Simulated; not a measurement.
# C2H7BGa: results and run times by method

C2H7BGa has 11 atoms, and is taken here with a charge of +1 and with spin multiplicity 1. A run at the r²SCAN-D4/def2-SVP level (109 basis functions) took 2.1 s, on 2 threads of an Arm Neoverse V2. Every run below took under ten seconds.

Neighbour distances include: Ga–B 2.22 Å, C–C 1.40 Å, B–C 1.74 to 1.87 Å, Ga–H 1.65 Å. Single points, computed with an electronic-structure code. Hardware for each run: 2 threads of an Arm Neoverse V2.

| Method | Basis | Energy (hartree) | Wall time | Notes |
| --- | --- | --- | --- | --- |
| r²SCAN-D4 | def2-SVP (109 functions) | −2029.40398 | 2.1 s | no search from other starts |
| HF | STO-3G (40 functions) | −2003.83974 | 0.20 s |  |

No cost ratio is given, since the runs differ in settings.

The r²SCAN-D4/def2-SVP run was launched with `dft run input.yaml --threads 2 --pin off --max-ram 4350MiB --events-out events.jsonl --progress --plain --runs-dir runs`.

Each time is the wall time of a single run on a shared host, where other jobs can slow it. The times of the program are those of a development build of December 2026. Unless noted, its times include a search for a lower state from other starts. Results belong to these settings; their convergence is not shown here.
